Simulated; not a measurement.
# How long does r²SCAN take for YIr3B2?

The system is a crystal of composition YIr3B2. A run at the r²SCAN level (6 atoms, 12×12×12 k mesh) needed 4.0 min, on 1 thread of an Arm Neoverse V1.

Cell: 6 atoms, space group P6/mmm, edges of 5.460, 5.460 and 3.151 Å, angles of 90°, 90° and 120°, 13.56 Å³ per atom. Single points with forces, stress, bands on a path, DOS, Bader charges, populations and fields on a grid, computed with an electronic-structure code. Settings: a 12×12×12 k mesh; no spin polarisation. Hardware for each run: 1 thread of an Arm Neoverse V1.

| Method | Basis | Gap (eV) | Pressure (GPa) | Wall time |
| --- | --- | --- | --- | --- |
| LDA | PAW, 420 eV | none | −11.5 | 2.5 min |
| PBE | PAW, 420 eV | none | 0.0 | 2.5 min |
| r²SCAN | PAW, 500 eV | none | −3.6 | 4.0 min |

No ratio to PBE is drawn for r²SCAN, since the runs differ in settings.

The r²SCAN run was launched with `dft run input.yaml --threads 1 --pin off --max-ram 2560MiB --backend cpu --events-out ev --progress --plain --runs-dir out`.

Each time is the wall time of a single run on a shared host, where other jobs can slow it. The times of the program are those of a development build of December 2026. Results belong to these settings; their convergence is not shown here.
